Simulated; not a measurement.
# What HF and r²SCAN cost for C2H7CaSn

C2H7CaSn has 11 atoms, and is taken here with a charge of +1 and with spin multiplicity 1. A run at the r²SCAN-D4/def2-SVP level (113 basis functions) needed 3.3 s, on 2 threads of an Arm Neoverse V1. Every run below took under ten seconds.

Neighbour distances include: Ca–Sn 3.75 Å, Sn–C 2.27 Å, Ca–C 2.58 to 2.75 Å, C–C 1.22 Å. No bond of normal length joins its 5 pieces, which come within 0.84 Å. Single points, computed with an electronic-structure code. Hardware for each run: 2 threads of an Arm Neoverse V1.

| Method | Basis | Energy (hartree) | Wall time | Notes |
| --- | --- | --- | --- | --- |
| r²SCAN-D4 | def2-SVP (113 functions) | −971.74929 | 3.3 s | no search from other starts; core potential |
| HF | STO-3G (57 functions) | −6711.71669 | 0.59 s |  |

No cost ratio is given, since the runs differ in settings.

The r²SCAN-D4/def2-SVP run was launched with `dft run input.yaml --threads 2 --pin off --max-ram 4350MiB --events-out events.jsonl --progress --plain --runs-dir runs`.

Times are wall-clock times, each measured once on a shared host, where other jobs can slow it. The times of the program are those of a development build of December 2026. Unless noted, its times include a search for a lower state from other starts. Results belong to these settings; their convergence is not shown here.
